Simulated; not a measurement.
AlSiN2HCl at 2 levels of theory: results, times and hardware

AlSiN2HCl (SMILES [Cl][AlH-]1[N+]2=N[Si]21) has 6 atoms, and is taken here as neutral and with spin multiplicity 2. A run at the r²SCAN-D4/def2-SVP level (87 basis functions) needed 1.9 s, on 2 threads of an Intel Xeon 6975P-C (Granite Rapids). Every run below took under ten seconds.

Neighbour distances include: Al–Cl 2.02 Å, Al–Si 2.50 Å, Si–N 1.71 to 2.01 Å, Al–N 1.85 Å. Single points, run with an electronic-structure code. Settings: unrestricted. Hardware for each run: 2 threads of an Intel Xeon 6975P-C (Granite Rapids).

Method     Basis                    Energy (hartree)  Wall time  Notes
r²SCAN-D4  def2-SVP (87 functions)  −1101.66870       1.9 s      no search from other starts
HF         STO-3G (38 functions)    −1087.26086       0.71 s

No ratio is drawn from the two times, since the runs differ in settings. ⟨S²⟩ of the unrestricted determinant reaches 1.10, against 0.75 for a pure spin state.

The r²SCAN-D4/def2-SVP run was launched with:
    dft run input.yaml --threads 2 --pin off --max-ram 4350MiB --events-out events.jsonl --progress --plain --runs-dir runs

Each time is the wall time of a single run on a shared host, where other jobs can slow it. The program was a development build of December 2026, and later builds may differ in speed. Unless noted, its times include a search for a lower state from other starts. The results hold for the settings shown, and need not be converged.
